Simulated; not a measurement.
# C4H9NS2: results and run times by method

C4H9NS2 (SMILES CN(C)C.S=C=S) has 16 atoms, and is taken here as neutral and with spin multiplicity 1. A run at the CCSD(T)/def2-TZVPPD level (440 basis functions) took 36 s, on one NVIDIA H100 GPU and 2 threads of an AMD EPYC 7R13 (Zen 3).

Neighbour distances: C–S 1.55 Å, C–N 1.44 Å, C–H 1.09 to 1.11 Å. No bond of normal length joins C3H9N and CS2, which come within 3.28 Å. Single points, computed with an electronic-structure code.

| Method | Basis | Energy (hartree) | Correlation energy (hartree) | HOMO–LUMO gap (eV) | Wall time | Hardware | Notes |
| --- | --- | --- | --- | --- | --- | --- | --- |
| PBE-D4 | def2-TZVPPD (440 functions) | −1008.46455 | – | – | 4.2 s | 1 × NVIDIA H100 + 2 threads, AMD EPYC 7R13 (Zen 3) |  |
| revPBE-D4 | def2-TZVPPD (440 functions) | −1008.90954 | – | – | 4.3 s | 1 × NVIDIA H100 + 2 threads, AMD EPYC 7R13 (Zen 3) |  |
| B97M-V | def2-TZVPPD (440 functions) | −1008.86827 | – | – | 6.5 s | 1 × NVIDIA H100 + 2 threads, AMD EPYC 7R13 (Zen 3) |  |
| r²SCAN-D4 | def2-TZVPPD (440 functions) | −1008.89429 | – | – | 5.5 s | 1 × NVIDIA H100 + 2 threads, AMD EPYC 7R13 (Zen 3) |  |
| HF | STO-3G (52 functions) | −994.91102 | – | – | 0.40 s | 2 threads, AMD EPYC 7R13 (Zen 3) |  |
| B3LYP-D4 | def2-TZVPPD (440 functions) | −1009.13678 | – | – | 5.0 s | 1 × NVIDIA H100 + 2 threads, AMD EPYC 7R13 (Zen 3) |  |
| PBE0-D4 | def2-TZVPPD (440 functions) | −1008.54245 | – | 4.32 | 5.5 s | 1 × NVIDIA H100 + 2 threads, AMD EPYC 7R13 (Zen 3) |  |
| ωB97M-V | def2-TZVPPD (440 functions) | −1008.91791 | – | – | 9.0 s | 1 × NVIDIA H100 + 2 threads, AMD EPYC 7R13 (Zen 3) |  |
| B2PLYP | def2-TZVPPD (440 functions) | −1008.63088 | – | – | 7.5 s | 1 × NVIDIA H100 + 2 threads, AMD EPYC 7R13 (Zen 3) | 15 frozen orbitals |
| MP2 | def2-QZVPPD (770 functions) | −1007.66815 | −1.34148 | – | 9.0 s | 1 × NVIDIA H100 + 2 threads, AMD EPYC 7R13 (Zen 3) | 15 frozen orbitals |
| CCSD(T) | def2-TZVPPD (440 functions) | −1007.67750 | −1.38148 | – | 36 s | 1 × NVIDIA H100 + 2 threads, AMD EPYC 7R13 (Zen 3) | 15 frozen orbitals |

No ratio to PBE-D4/def2-TZVPPD is drawn for the higher levels, because of different settings or a GPU on a shared host.

The CCSD(T)/def2-TZVPPD run was launched with `dft run in.yaml --threads 2 --pin off --events-out ev --progress --plain --max-ram 22528MiB --backend cuda --devices 0, --max-vram 18GiB`.

Times are wall-clock times, each measured once on a host shared with other jobs, which makes it rough. Other jobs may have used the GPU too. The times of the program are those of a development build of December 2026. Unless noted, its times include a search for a lower state from other starts. The results hold for the settings shown, and need not be converged.
